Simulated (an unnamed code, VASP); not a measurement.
# What r²SCAN cost for BaAg2Te2

The system is a crystal of composition BaAg2Te2. A relaxation of cell and atoms at the r²SCAN+rVV10 level (10 atoms, 6×6×2 k mesh) needed 97 s in the unnamed code, on 4 threads of an Intel Xeon Platinum 8259CL (Cascade Lake).

Starting cell: 10 atoms, space group P6_3/mmc, edges of 4.700, 4.700 and 16.446 Å, angles of 90°, 90° and 120°, 31.46 Å³ per atom. Relaxation of cell and atoms, computed with the unnamed code. Further output: fields on a grid. Settings: plane waves to 500 eV with PAW; a 6×6×2 k mesh; no spin polarisation. r²SCAN+rVV10 took 97 s on 4 threads of an Intel Xeon Platinum 8259CL (Cascade Lake). Result: relaxed volume 32.31 Å³/atom, gap 0.87 eV.

The cell is the same as at the start above. Single point with forces and stress, run with VASP 6.6.1. Settings: plane waves to 500 eV with PAW (Ag, Ba_sv, Te); a 6×6×2 k mesh; no spin polarisation; PBEsol with 1 MPI rank on an AMD EPYC (Zen 5). Result: gap 0.41 eV, pressure 0.3 GPa, largest force 0.064 eV/Å.

The r²SCAN+rVV10 run was launched with `dft run input.yaml --threads 4 --pin off --max-ram 4608MiB --backend cpu --events-out ev --progress --plain --runs-dir out`.

Each time is the wall time of a single run on a host shared with other jobs, which makes it rough. The times of the unnamed code are those of a development build of December 2026. Gaps are read on the k mesh, which can miss the band edges. The results hold for the settings shown, and need not be converged.
